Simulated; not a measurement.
# How long does CCSD(T) take for Cu2F4?

Cu2F4 has 6 atoms, and is taken here with a charge of +1 and with spin multiplicity 2. A run at the CCSD(T)/def2-SVP level (118 basis functions) needed 1.7 min, on 4 threads of an Arm Neoverse V1, building on an earlier run. Every run below took under five minutes.

Neighbour distances: Cu–Cu 2.86 Å, Cu–F 1.73 to 1.92 Å. Single points, run with an electronic-structure code. Settings: unrestricted; no search from other starts. Each one ran with 4 threads of an Arm Neoverse V1.

| Method | Basis | Energy (hartree) | Correlation energy (hartree) | Wall time | Notes |
| --- | --- | --- | --- | --- | --- |
| PBE-D4 | def2-TZVP (214 functions) | −3679.40144 | – | 11 s | started from an earlier run |
| r²SCAN-D4 | def2-TZVP (214 functions) | −3680.07600 | – | 39 s | started from an earlier run |
| PBE0-D4 | def2-TZVP (214 functions) | −3679.34939 | – | 34 s |  |
| CCSD(T) | def2-SVP (118 functions) | −3675.78706 | −1.18965 | 1.7 min | 22 frozen orbitals; started from an earlier run |

No ratio to PBE-D4/def2-TZVP is drawn for r²SCAN-D4/def2-TZVP, PBE0-D4/def2-TZVP or CCSD(T)/def2-SVP, because of different settings or a start from an earlier run. ⟨S²⟩ of the unrestricted determinant reaches 1.75, against 0.75 for a pure spin state.

The CCSD(T)/def2-SVP run was launched with `dft run in.yaml --threads 4 --pin off --events-out ev --progress --plain --max-ram 4787MiB`.

Each time is the wall time of a single run on a shared host, where other jobs can slow it. The program was a development build of December 2026, and later builds may differ in speed. Results belong to these settings; their convergence is not shown here.
